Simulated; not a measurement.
# The cost of calculations on C2H8BSeZn

C2H8BSeZn (SMILES CB(C)[SeH+][ZnH]) has 13 atoms, and is taken here with a charge of +1 and with spin multiplicity 1. A run at the CCSD(T)/def2-SVP level (145 basis functions) finished in 2.1 min, on 2 threads of an Intel Xeon at 2.5 GHz (Skylake/Cascade Lake). Every run below took under five minutes.

Neighbour distances include: Zn–Se 2.43 Å, B–Se 2.07 Å, B–C 1.54 Å, Se–H 1.48 Å. Single points, run with an electronic-structure code. Each one ran with 2 threads of an Intel Xeon at 2.5 GHz (Skylake/Cascade Lake).
- PBE0 (def2-SVPD, 199 functions; also forces): 22 s; energy −4285.33061 hartree, HOMO–LUMO gap 7.08 eV
- MP2 (def2-TZVPP, 317 functions; 17 frozen orbitals): 51 s; energy −4284.12725 hartree, correlation energy −1.55630 hartree
- CCSD(T) (def2-SVP, 145 functions; 17 frozen orbitals): 2.1 min; energy −4282.94810 hartree, correlation energy −1.03060 hartree

No ratio to PBE0/def2-SVPD is drawn for MP2/def2-TZVPP or CCSD(T)/def2-SVP, since the runs differ in settings.

Another geometry was used too. Neighbour distances include: Zn–Se 2.48 Å, B–Se 2.01 Å, B–C 1.55 Å, Se–H 1.45 Å. Single point, computed with an electronic-structure code. Settings: def2-SVP (145 functions); no search from other starts. r²SCAN-D4 took 6.3 s on 2 threads of an Intel Xeon at 2.5 GHz (Skylake/Cascade Lake). Result: energy −4285.88881 hartree.

The CCSD(T)/def2-SVP run was launched with `dft run input.yaml --threads 2 --pin off --max-ram 4350MiB --events-out events.jsonl --progress --plain --runs-dir runs`.

Times are wall-clock times, each measured once on a host shared with other jobs, which makes it rough. The program was a development build of December 2026, and later builds may differ in speed. Unless noted, its times include a search for a lower state from other starts. The results hold for the settings shown, and need not be converged.
